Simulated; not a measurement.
Timings for C3H11AlOS: HF and r²SCAN

C3H11AlOS (SMILES CCC[OH+][AlH2-][SH]) has 17 atoms, and is taken here as neutral and with spin multiplicity 1. A run at the r²SCAN-D4/def2-SVP level (147 basis functions) needed 3.3 s, on 2 threads of an Arm Neoverse V2. Every run below took under ten seconds.

Neighbour distances include: Al–S 2.21 Å, Al–O 1.89 Å, C–O 1.43 Å, C–C 1.52 Å. Single points, computed with an electronic-structure code. Each run used 2 threads of an Arm Neoverse V2.

Method     Basis                     Energy (hartree)  HOMO–LUMO gap (eV)  Wall time  Notes
r²SCAN-D4  def2-SVP (147 functions)  −836.31158        4.96                3.3 s      no search from other starts
HF         STO-3G (49 functions)     −824.70937        –                   0.72 s

No ratio is drawn from the two times, since the runs differ in settings.

The r²SCAN-D4/def2-SVP run was launched with:
    dft run input.yaml --threads 2 --pin off --max-ram 6090MiB --events-out events.jsonl --progress --plain --runs-dir runs

Times are wall-clock times, each measured once on a host shared with other jobs, which makes it rough. The program was a development build of December 2026, and later builds may differ in speed. Unless noted, its times include a search for a lower state from other starts. Results belong to these settings; their convergence is not shown here.
